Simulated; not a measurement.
# The cost of calculations on C2H6NaSi

C2H6NaSi has 10 atoms, and is taken here with a charge of +1 and with spin multiplicity 1. A run at the r²SCAN-D4/def2-SVP level (91 basis functions) took 1.9 s, on 2 threads of an Intel Xeon at 2.7 GHz.

Neighbour distances include: Si–C 1.79 Å, Na–C 2.96 Å, C–C 1.52 Å, Si–H 1.45 Å. Single points, run with an electronic-structure code. Each one ran with 2 threads of an Intel Xeon at 2.7 GHz.
- r²SCAN-D4 (def2-SVP, 91 functions; no search from other starts): 1.9 s; energy −531.04173 hartree
- HF (STO-3G, 34 functions): 0.20 s; energy −523.59340 hartree

No ratio is drawn from the two times, since the runs differ in settings.

The r²SCAN-D4/def2-SVP run was launched with `dft run input.yaml --threads 2 --pin off --max-ram 4350MiB --events-out events.jsonl --progress --plain --runs-dir runs`.

Each time is the wall time of a single run on a host shared with other jobs, which makes it rough. The program was a development build of December 2026, and later builds may differ in speed. Unless noted, its times include a search for a lower state from other starts. Results belong to these settings; their convergence is not shown here.
